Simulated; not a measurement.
# The cost of calculations on AgSn2

AgSn2 has 3 atoms, and is taken here with a charge of −1 and with spin multiplicity 1. A run at the PBE0-D4/def2-TZVPD level (152 basis functions) needed 2.5 s, on 4 threads of an Arm Neoverse V2, building on an earlier run. Every run below took under ten seconds.

Neighbour distances: Sn–Sn 2.82 Å, Ag–Sn 2.78 Å. Single points, run with an electronic-structure code. Settings: def2-TZVPD (152 functions); no search from other starts; core potential; started from an earlier run. Each one ran with 4 threads of an Arm Neoverse V2.
- PBE-D4: 1.7 s; energy −575.73743 hartree, HOMO–LUMO gap 1.09 eV
- r²SCAN-D4: 3.6 s; energy −575.92235 hartree, HOMO–LUMO gap 1.30 eV
- PBE0-D4: 2.5 s; energy −575.71903 hartree, HOMO–LUMO gap 2.25 eV

No ratio to PBE-D4 is drawn for r²SCAN-D4 or PBE0-D4, because of a start from an earlier run. The highest filled level lies above zero in at least one run, where the extra charge is then held only by the finite basis.

The PBE0-D4 run was launched with `dft run in.yaml --threads 4 --pin off --events-out ev --progress --plain --max-ram 3916MiB`.

Times are wall-clock times, each measured once on a shared host, where other jobs can slow it. The times of the program are those of a development build of December 2026. Results belong to these settings; their convergence is not shown here.
